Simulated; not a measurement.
# The cost of calculations on C4H11NSi

C4H11NSi (SMILES CN=CC[SiH2]C) has 17 atoms, and is taken here as neutral and with spin multiplicity 1. A run at the r²SCAN-D4/def2-SVP level (143 basis functions) finished in 2.0 s, on 4 threads of an Arm Neoverse V1. Every run below took under ten seconds.

Neighbour distances include: Si–C 1.90 to 1.92 Å, C–N 1.26 to 1.43 Å, C–C 1.47 Å, Si–H 1.47 Å. Single points, run with an electronic-structure code. Each run used 4 threads of an Arm Neoverse V1.

| Method | Basis | Energy (hartree) | Wall time | Notes |
| --- | --- | --- | --- | --- |
| r²SCAN-D4 | def2-SVP (143 functions) | −502.86920 | 2.0 s | no search from other starts |
| HF | STO-3G (45 functions) | −495.36653 | 0.16 s |  |

No cost ratio is given, since the runs differ in settings.

The r²SCAN-D4/def2-SVP run was launched with `dft run input.yaml --threads 4 --pin off --max-ram 7830MiB --events-out events.jsonl --progress --plain --runs-dir runs`.

Each time is the wall time of a single run on a host shared with other jobs, which makes it rough. The program was a development build of December 2026, and later builds may differ in speed. Unless noted, its times include a search for a lower state from other starts. Results belong to these settings; their convergence is not shown here.
